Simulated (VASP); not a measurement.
How long does r²SCAN take for CrH12O6Cl3?

The system is a periodic cell of composition CrH12O6Cl3. A run at the r²SCAN level (44 atoms, 3×3×3 k mesh) finished in 7.5 min in VASP, on one NVIDIA H100 GPU and 4 MPI ranks on an AMD EPYC 7R13 (Zen 3). Every run below took under ten minutes.

Cell: 44 atoms, space group R-3c, edges of 7.964 Å, angles of 98.1°, 11.10 Å³ per atom. Single points with forces, stress, populations and field gradients, computed with VASP 6.6.1. Settings: a 3×3×3 k mesh; spin-polarised. Hardware for each run: one NVIDIA H100 GPU and 4 MPI ranks on an AMD EPYC 7R13 (Zen 3).

Method  Basis                          Gap (eV)  Pressure (GPa)  Largest force (eV/Å)  Net moment (μB)  Wall time
PBE     PAW (Cl, Cr_pv, H, O), 520 eV  2.52      0.9             0.061                 6.00             4.0 min
r²SCAN  PAW (Cl, Cr_pv, H, O), 580 eV  1.91      −1.5            0.360                 6.00             7.5 min

No ratio is drawn from the two times, since the runs differ in settings. The time of r²SCAN includes a first step with PBE, which took 3.2 min. A busy host probably lengthened the runs of PBE and r²SCAN.

Each step of the r²SCAN run was launched with:
    mpirun -np 4 vasp_std > vasp.out

Each time is the wall time of a single run on a host shared with other jobs, which makes it rough. Other jobs may have used the GPU too. Gaps are read on the k mesh, which can miss the band edges. Results belong to these settings; their convergence is not shown here.
